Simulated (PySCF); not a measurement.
# C9H10OSi at 2 levels of theory: results, times and hardware

C9H10OSi (SMILES OCc1cccc2c1C=C[SiH2]2) has 21 atoms, and is taken here as neutral and with spin multiplicity 1. An NMR calculation at the PBE0/pcSseg-1 level (244 basis functions) finished in 54 s in PySCF, on 1 thread of an Arm Neoverse V1. Every run below took under five minutes.

Neighbour distances include: Si–C 1.87 to 1.88 Å, C–O 1.40 Å, C–C 1.35 to 1.51 Å, Si–H 1.50 Å. NMR calculations, run with PySCF 2.14.0 (with in-house routines). Settings: density fitting. Each one ran with 1 thread of an Arm Neoverse V1.
- PBE (pcSseg-2, 543 functions): 4.7 min; mean C shielding 42.1 ppm, mean H shielding 25.39 ppm, HOMO–LUMO gap 3.35 eV
- PBE0 (pcSseg-1, 244 functions; continuum solvent, dimethylsulfoxide): 54 s; mean C shielding 50.2 ppm, mean H shielding 25.36 ppm, HOMO–LUMO gap 5.14 eV

No ratio is drawn from the two times, since the runs differ in settings.

Times are wall-clock times, each measured once on a shared host, where other jobs can slow it. Results belong to these settings; their convergence is not shown here.
